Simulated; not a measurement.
# The cost of calculations on WH6Cl

WH6Cl has 8 atoms, and is taken here as neutral and with spin multiplicity 2. A geometry optimisation at the B3LYP-D4/def2-SVP level (80 basis functions) needed 40 s, on 2 threads of an Arm Neoverse V2. Every run below took under a minute.

Neighbour distances at the start: W–H 1.68 to 1.73 Å, Cl–H 1.33 Å. No bond of normal length joins WH5 and HCl, which come within 3.01 Å. Geometry optimisation, computed with an electronic-structure code. Settings: def2-SVP (80 functions); unrestricted; core potential. B3LYP-D4 took 40 s on 2 threads of an Arm Neoverse V2. Result: energy −530.67346 hartree, dipole 1.98 D.

Neighbour distances at the start: W–H 1.70 to 1.74 Å, Cl–H 1.34 Å. No bond of normal length joins WH5 and HCl, which come within 2.56 Å. Geometry optimisation, computed with an electronic-structure code. Settings: def2-SVP (80 functions); unrestricted; core potential. PBE took 17 s on 2 threads of an Arm Neoverse V1. Result: energy −530.43712 hartree, dipole 2.99 D.

The B3LYP-D4 run was launched with `dft run input.yaml --threads 2 --pin off --max-ram 3072MiB --backend cpu --events-out ev --progress --plain --runs-dir out`.

Each time is the wall time of a single run on a host shared with other jobs, which makes it rough. The program was a development build of December 2026, and later builds may differ in speed. Unless noted, its times include a search for a lower state from other starts. Results belong to these settings; their convergence is not shown here.
